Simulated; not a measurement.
The cost of calculations on C4H8AlNO

C4H8AlNO (SMILES C[O][Al]([CH3])[CH2]C#N) has 15 atoms, and is taken here as neutral and with spin multiplicity 1. A run at the CCSD(T)/def2-SVP level (142 basis functions) took 17 s, on 2 threads of an Intel Xeon 6975P-C (Granite Rapids).

Neighbour distances include: Al–O 1.69 Å, Al–C 1.95 to 2.00 Å, C–O 1.40 Å, C–N 1.16 Å. Single points, run with an electronic-structure code. Hardware for each run: 2 threads of an Intel Xeon 6975P-C (Granite Rapids).

Method   Basis                       Energy (hartree)  Correlation energy (hartree)  HOMO–LUMO gap (eV)  Dipole (D)  Wall time  Notes
PBE0     def2-SVPD (211 functions)   −528.96431        –                             7.15                4.09        6.6 s      also forces
MP2      def2-TZVPP (340 functions)  −528.70779        −1.17045                      –                   –           9.6 s      11 frozen orbitals
CCSD(T)  def2-SVP (142 functions)    −528.15783        −1.03633                      –                   –           17 s       11 frozen orbitals

No ratio to PBE0/def2-SVPD is drawn for MP2/def2-TZVPP or CCSD(T)/def2-SVP, since the runs differ in settings.

Another geometry was used too. Neighbour distances include: Al–O 1.64 Å, Al–C 1.99 to 2.04 Å, C–O 1.40 Å, C–N 1.15 Å. Single point, run with an electronic-structure code. Settings: def2-SVP (142 functions); no search from other starts. r²SCAN-D4 took 1.8 s on 2 threads of an Intel Xeon 6975P-C (Granite Rapids). Result: energy −529.19906 hartree, HOMO–LUMO gap 5.63 eV.

The CCSD(T)/def2-SVP run was launched with:
    dft run input.yaml --threads 2 --pin off --max-ram 5220MiB --events-out events.jsonl --progress --plain --runs-dir runs

Each time is the wall time of a single run on a shared host, where other jobs can slow it. The times of the program are those of a development build of December 2026. Unless noted, its times include a search for a lower state from other starts. Results belong to these settings; their convergence is not shown here.
